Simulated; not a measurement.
# The cost of calculations on GeSiH2Br2

GeSiH2Br2 has 6 atoms, and is taken here as neutral and with spin multiplicity 1. A run at the r²SCAN-D4/def2-SVP level (124 basis functions) took 3.3 s, on 2 threads of an Arm Neoverse V1. Every run below took under ten seconds.

Neighbour distances include: Ge–Br 2.59 to 2.60 Å, Si–Br 2.58 Å, Ge–Si 2.82 Å, Ge–H 1.67 Å. Single points, computed with an electronic-structure code. Hardware for each run: 2 threads of an Arm Neoverse V1.

| Method | Basis | Energy (hartree) | Wall time | Notes |
| --- | --- | --- | --- | --- |
| r²SCAN-D4 | def2-SVP (124 functions) | −7515.00759 | 3.3 s | no search from other starts |
| HF | STO-3G (65 functions) | −7427.84364 | 0.54 s |  |

No ratio is drawn from the two times, since the runs differ in settings.

The r²SCAN-D4/def2-SVP run was launched with `dft run input.yaml --threads 2 --pin off --max-ram 4350MiB --events-out events.jsonl --progress --plain --runs-dir runs`.

Each time is the wall time of a single run on a shared host, where other jobs can slow it. The times of the program are those of a development build of December 2026. Unless noted, its times include a search for a lower state from other starts. The results hold for the settings shown, and need not be converged.
